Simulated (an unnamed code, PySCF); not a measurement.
C3H6FN: results and run times by method

C3H6FN (SMILES FC1CNC1) has 11 atoms, and is taken here as neutral and with spin multiplicity 1. An NMR calculation at the PBE0/pcSseg-1 level (115 basis functions) took 23 s in PySCF, on 1 thread of an Intel Xeon Platinum 8488C (Sapphire Rapids).

Neighbour distances include: C–F 1.37 Å, C–N 1.47 Å, C–C 1.53 Å, N–H 1.01 Å. NMR calculations with field gradients, run with PySCF 2.14.0 (with in-house routines). Settings: density fitting. Each one ran with 1 thread of an Intel Xeon Platinum 8488C (Sapphire Rapids).

Method   Basis                     Mean C shielding (ppm)  Mean H shielding (ppm)  HOMO–LUMO gap (eV)  Wall time
HCTH407  cc-pVTZ (234 functions)   116.8                   27.82                   5.09                36 s
PBE0     pcSseg-1 (115 functions)  118.0                   27.94                   7.61                23 s

No ratio is drawn from the two times, since the runs differ in settings.

Neighbour distances include: C–F 1.37 Å, C–N 1.47 Å, C–C 1.53 Å, N–H 1.01 Å. Single point, run with the unnamed code. Settings: def2-SVP (100 functions); no search from other starts. r²SCAN-D4 result: energy −272.11832 hartree.

The r²SCAN-D4/def2-SVP run was launched with:
    dft run input.yaml --threads 2 --pin off --max-ram 4350MiB --events-out events.jsonl --progress --plain --runs-dir runs

Each time is the wall time of a single run on a host shared with other jobs, which makes it rough. The unnamed code was a development build of December 2026. Results belong to these settings; their convergence is not shown here.
